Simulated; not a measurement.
# What HF and r²SCAN cost for AgSiNO

AgSiNO (SMILES [Ag][Si]1=NO1) has 4 atoms, and is taken here as neutral and with spin multiplicity 1. A run at the r²SCAN-D4/def2-SVP level (77 basis functions) finished in 7.2 s, on 1 thread of an Intel Xeon at 2.5 GHz (Skylake/Cascade Lake). Every run below took under ten seconds.

Neighbour distances: Ag–Si 2.45 Å, Si–O 1.63 Å, Si–N 1.63 Å, N–O 1.60 Å. Single points, run with an electronic-structure code. Each one ran with 1 thread of an Intel Xeon at 2.5 GHz (Skylake/Cascade Lake).
- r²SCAN-D4 (def2-SVP, 77 functions; no search from other starts; core potential): 7.2 s; energy −566.04882 hartree
- HF (STO-3G, 46 functions): 5.4 s; energy −5559.51019 hartree

No ratio is drawn from the two times, since the runs differ in settings.

The r²SCAN-D4/def2-SVP run was launched with `dft run input.yaml --threads 1 --pin off --max-ram 2610MiB --events-out events.jsonl --progress --plain --runs-dir runs`.

Times are wall-clock times, each measured once on a host shared with other jobs, which makes it rough. The times of the program are those of a development build of December 2026. Unless noted, its times include a search for a lower state from other starts. The results hold for the settings shown, and need not be converged.
